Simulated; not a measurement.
How long does r²SCAN take for MoCrB2?

The system is a crystal of composition MoCrB2. A run at the r²SCAN level (4 atoms, 16×16×16 k mesh) took 90 s, on 4 threads of an Intel Xeon at 2.7 GHz.

Cell: 4 atoms, space group Amm2, edges of 3.006, 4.384 and 4.384 Å, angles of 40.8°, 90° and 90°, 9.44 Å³ per atom. Single points with forces, stress, bands on a path, DOS, Bader charges, populations and fields on a grid, computed with an electronic-structure code. Settings: a 16×16×16 k mesh; no spin polarisation. Hardware for each run: 4 threads of an Intel Xeon at 2.7 GHz.

Method  Basis        Gap (eV)  Pressure (GPa)  Largest force (eV/Å)  Wall time
PBE     PAW, 420 eV  none      0.0             0.004                 49 s
r²SCAN  PAW, 500 eV  none      −3.8            0.044                 90 s

No cost ratio is given, since the runs differ in settings.

The r²SCAN run was launched with:
    dft run input.yaml --threads 4 --pin off --max-ram 8192MiB --backend cpu --events-out ev --progress --plain --runs-dir out

Times are wall-clock times, each measured once on a shared host, where other jobs can slow it. The times of the program are those of a development build of December 2026. Results belong to these settings; their convergence is not shown here.
